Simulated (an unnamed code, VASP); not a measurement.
What PBE and r²SCAN cost for Ba2Sr3CaMg2Si4O16

The system is a periodic cell of composition Ba2Sr3CaMg2Si4O16. A run at the r²SCAN level (28 atoms, 3×4×2 k mesh) finished in 3.3 min in the unnamed code, on 1 thread of an Arm Neoverse V2.

Cell: 28 atoms, space group Pm, edges of 7.046, 5.545 and 9.600 Å, angles of 90°, 13.40 Å³ per atom. Single points with forces, stress, populations, fields on a grid and field gradients, computed with the unnamed code. Settings: a 3×4×2 k mesh; no spin polarisation. Hardware for each run: 1 thread of an Arm Neoverse V2.

Method  Basis        Gap (eV)  Pressure (GPa)  Largest force (eV/Å)  Wall time
PBE     PAW, 420 eV  4.77      −0.6            0.109                 1.7 min
r²SCAN  PAW, 500 eV  5.51      −4.6            0.427                 3.3 min

No ratio is drawn from the two times, since the runs differ in settings.

The cell is the same as above. Single point with forces, stress and field gradients, computed with VASP 6.6.1. Settings: plane waves to 520 eV with PAW (Ba_sv, Ca_sv, Mg, O, Si, Sr_sv); a 3×4×2 k mesh; no spin polarisation. r²SCAN result: gap 5.49 eV, pressure −4.1 GPa, largest force 0.383 eV/Å.

The r²SCAN (unnamed code) run was launched with:
    dft run input.yaml --threads 1 --pin off --max-ram 2560MiB --backend cpu --events-out ev --progress --plain --runs-dir out

Times are wall-clock times, each measured once on a host shared with other jobs, which makes it rough. The times of the unnamed code are those of a development build of December 2026. Gaps are read on the k mesh, which can miss the band edges. Results belong to these settings; their convergence is not shown here.
